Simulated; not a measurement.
# How long does CCSD(T) take for Mg2Zn3?

Mg2Zn3 has 5 atoms, and is taken here with a charge of −1 and with spin multiplicity 2. A run at the CCSD(T)/def2-SVPD level (144 basis functions) needed 1.9 min, on 4 threads of an Intel Xeon Platinum 8488C (Sapphire Rapids), building on an earlier run. Every run below took under five minutes.

Neighbour distances: Zn–Zn 2.50 Å, Mg–Zn 2.75 to 2.88 Å, Mg–Mg 3.15 Å. Single points, run with an electronic-structure code. Settings: unrestricted; no search from other starts; started from an earlier run. Hardware for each run: 4 threads of an Intel Xeon Platinum 8488C (Sapphire Rapids).

| Method | Basis | Energy (hartree) | Correlation energy (hartree) | Wall time | Notes |
| --- | --- | --- | --- | --- | --- |
| BLYP | def2-TZVPD (223 functions) | −5738.66962 | – | 6.0 s |  |
| PBE | def2-TZVPD (223 functions) | −5737.35903 | – | 6.0 s | also forces |
| r²SCAN | def2-TZVPD (223 functions) | −5738.28567 | – | 33 s |  |
| HF | def2-TZVPD (223 functions) | −5732.60006 | – | 14 s |  |
| PBE0 | def2-TZVPD (223 functions) | −5737.42618 | – | 17 s |  |
| PBE-QIDH | def2-TZVPD (223 functions) | −5736.49614 | – | 25 s | 29 frozen orbitals |
| MP2 | def2-TZVPD (223 functions) | −5734.24653 | −1.64646 | 16 s | 29 frozen orbitals |
| CCSD(T) | def2-SVPD (144 functions) | −5732.73812 | −1.00539 | 1.9 min | 29 frozen orbitals |

No ratio to PBE/def2-TZVPD is drawn for the higher levels, since the runs differ in settings. The highest filled level lies above zero in at least one run, where the extra charge is then held only by the finite basis. ⟨S²⟩ of the unrestricted determinant reaches 2.29, against 0.75 for a pure spin state. The T1 diagnostic reaches 0.057, so coupled cluster is less dependable here than usual.

The CCSD(T)/def2-SVPD run was launched with `dft run in.yaml --threads 4 --pin off --events-out ev --progress --plain --max-ram 4787MiB`.

Times are wall-clock times, each measured once on a host shared with other jobs, which makes it rough. The program was a development build of December 2026, and later builds may differ in speed. The results hold for the settings shown, and need not be converged.
